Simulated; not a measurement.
# What LDA and CCSD(T) cost for C4H3F3

C4H3F3 (SMILES FC=CC(F)=CF) has 10 atoms, and is taken here as neutral and with spin multiplicity 1. A run at the CCSD(T)/def2-TZVPP level (259 basis functions) needed 6.1 min, on 4 threads of an Arm Neoverse V1. Every run below took under ten minutes.

Neighbour distances: C–F 1.33 to 1.34 Å, C–C 1.33 to 1.44 Å, C–H 1.08 Å. Single points, run with an electronic-structure code. Hardware for each run: 4 threads of an Arm Neoverse V1.

| Method | Basis | Energy (hartree) | Correlation energy (hartree) | HOMO–LUMO gap (eV) | Dipole (D) | Wall time | Notes |
| --- | --- | --- | --- | --- | --- | --- | --- |
| LDA | def2-TZVPP (259 functions) | −450.58214 | – | 3.70 | – | 1.3 s |  |
| BLYP-D4 | def2-TZVPP (259 functions) | −453.82829 | – | 3.73 | – | 2.1 s |  |
| B97M-V | def2-TZVPP (259 functions) | −453.78643 | – | 4.18 | – | 10 s |  |
| r²SCAN-D4 | def2-TZVPP (259 functions) | −453.67772 | – | 4.07 | 0.77 | 5.5 s | also forces |
| CAM-B3LYP-D4 | def2-TZVPP (259 functions) | −453.74447 | – | 8.13 | – | 3.6 s |  |
| HSE06-D4 | def2-TZVPP (259 functions) | −453.40306 | – | 5.00 | – | 3.4 s |  |
| PBE0-D4 | def2-TZVPP (259 functions) | −453.42356 | – | 5.77 | – | 2.9 s |  |
| B2PLYP | def2-TZVPP (259 functions) | −453.59353 | – | – | – | 7.0 s | 7 frozen orbitals |
| MP2 | cc-pVTZ-DK (252 functions) | −453.32394 | −1.37019 | – | – | 17 s | 7 frozen orbitals |
| RPA@PBE | def2-TZVPP (259 functions) | −453.67179 | −2.09693 | – | – | 6.5 s | 7 frozen orbitals |
| CCSD(T) | def2-TZVPP (259 functions) | −453.09742 | −1.43888 | – | – | 6.1 min | 7 frozen orbitals |

On like hardware and at like settings, B2PLYP/def2-TZVPP took about 5.4 times as long as LDA/def2-TZVPP, RPA@PBE/def2-TZVPP about 5.0 times and CCSD(T)/def2-TZVPP about 280 times. No ratio to LDA/def2-TZVPP is drawn for r²SCAN-D4/def2-TZVPP or MP2/cc-pVTZ-DK, since the runs differ in settings.

The CCSD(T)/def2-TZVPP run was launched with `dft run in.yaml --threads 4 --pin off --events-out ev --progress --plain --max-ram 10444MiB`.

Each time is the wall time of a single run on a shared host, where other jobs can slow it. The program was a development build of December 2026, and later builds may differ in speed. Unless noted, its times include a search for a lower state from other starts. Results belong to these settings; their convergence is not shown here.
